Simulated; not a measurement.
# The cost of calculations on C3H11AlO3Sn

C3H11AlO3Sn has 19 atoms, and is taken here as neutral and with spin multiplicity 1. A run at the CCSD(T)/def2-TZVPP level took 23 s, on one NVIDIA H100 GPU and 4 threads of an AMD EPYC 7R13 (Zen 3). Every run below took under a minute.

Neighbour distances include: Sn–O 2.00 Å, Sn–C 2.14 to 2.15 Å, Al–O 1.68 to 1.71 Å, O–H 0.96 Å. Single points, run with an electronic-structure code. Settings: def2-TZVPP; core potential. Each one ran with one NVIDIA H100 GPU and 4 threads of an AMD EPYC 7R13 (Zen 3).

| Method | Energy (hartree) | Dipole (D) | Wall time | Notes |
| --- | --- | --- | --- | --- |
| PBE-D4 | −803.17125 | 1.29 | 2.5 s | also forces |
| r²SCAN-D4 | −803.59073 | 1.33 | 2.8 s | also forces |
| B3LYP-D4 | −803.84556 | 1.34 | 2.2 s | also forces |
| PBE0-D4 | −803.22324 | 1.35 | 2.4 s | also forces |
| ωB97M-V | −803.51361 | 1.33 | 4.3 s | also forces |
| B2PLYP | −803.13592 | – | 3.0 s |  |
| MP2 | −801.90430 | – | 1.9 s |  |
| CCSD(T) | −802.00228 | – | 23 s |  |

No ratio to PBE-D4 is drawn for the higher levels, because of different settings or a GPU on a shared host.

Each time is the wall time of a single run on a shared host, where other jobs can slow it. Other jobs may have used the GPU too. The times of the program are those of a development build of December 2026. Unless noted, its times include a search for a lower state from other starts. Results belong to these settings; their convergence is not shown here.
